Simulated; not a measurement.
# What PBE and MP2 cost for C15H15Cl3CrN3

C15H15Cl3CrN3 has 37 atoms, and is taken here as neutral and with spin multiplicity 4, which need not be its ground state. A run at the MP2/def2-SVP level (412 basis functions) finished in 9.6 s, on one NVIDIA H100 GPU and 4 threads of an AMD EPYC 7R13 (Zen 3), building on an earlier run.

Neighbour distances include: Cr–Cl 2.28 to 2.29 Å, Cr–N 2.14 to 2.18 Å, C–N 1.35 Å, C–C 1.40 Å. Single points, computed with an electronic-structure code. Settings: unrestricted; no search from other starts. Each run used one NVIDIA H100 GPU and 4 threads of an AMD EPYC 7R13 (Zen 3).

| Method | Basis | Energy (hartree) | Correlation energy (hartree) | Dipole (D) | Wall time | Notes |
| --- | --- | --- | --- | --- | --- | --- |
| PBE-D4 | def2-TZVP (804 functions) | −3168.82090 | – | 12.85 | 11 s | density fitting; started from an earlier run; also forces |
| r²SCAN-D4 | def2-TZVP (804 functions) | −3169.98794 | – | – | 10 s | density fitting; started from an earlier run |
| HF | STO-3G (150 functions) | −3127.55788 | – | – | 2.5 s |  |
| HSE06-D4 | def2-TZVP (804 functions) | −3168.90320 | – | – | 12 s | density fitting; started from an earlier run |
| PBE0-D4 | def2-TZVP (804 functions) | −3168.97792 | – | – | 11 s | density fitting; started from an earlier run |
| MP2 | def2-SVP (412 functions) | −3164.03663 | −3.03635 | – | 9.6 s | 38 frozen orbitals; started from an earlier run |

No ratio to PBE-D4/def2-TZVP is drawn for the higher levels, since the runs differ in settings. ⟨S²⟩ of the unrestricted determinant reaches 6.68, against 3.75 for a pure spin state.

The MP2/def2-SVP run was launched with `dft run in.yaml --threads 4 --pin off --events-out ev --progress --plain --max-ram 46080MiB --backend cuda --devices 0, --max-vram 37GiB`.

Each time is the wall time of a single run on a shared host, where other jobs can slow it. Other jobs may have used the GPU too. The program was a development build of December 2026, and later builds may differ in speed. Results belong to these settings; their convergence is not shown here.
